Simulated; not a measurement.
# Timings for MgSiPH5: HF and r²SCAN

MgSiPH5 (SMILES [MgH-]1[SiH2][PH2+]1) has 8 atoms, and is taken here as neutral and with spin multiplicity 1. A run at the r²SCAN-D4/def2-SVP level (79 basis functions) took 2.0 s, on 2 threads of an Intel Xeon at 2.7 GHz. Every run below took under ten seconds.

Neighbour distances include: Si–P 2.27 Å, Mg–P 2.99 Å, Mg–Si 2.49 Å, P–H 1.38 to 1.39 Å. Single points, computed with an electronic-structure code. Each one ran with 2 threads of an Intel Xeon at 2.7 GHz.
- r²SCAN-D4 (def2-SVP, 79 functions; no search from other starts): 2.0 s; energy −833.54067 hartree
- HF (STO-3G, 32 functions): 0.16 s; energy −822.49191 hartree

No ratio is drawn from the two times, since the runs differ in settings.

The r²SCAN-D4/def2-SVP run was launched with `dft run input.yaml --threads 2 --pin off --max-ram 4350MiB --events-out events.jsonl --progress --plain --runs-dir runs`.

Each time is the wall time of a single run on a host shared with other jobs, which makes it rough. The times of the program are those of a development build of December 2026. Unless noted, its times include a search for a lower state from other starts. Results belong to these settings; their convergence is not shown here.
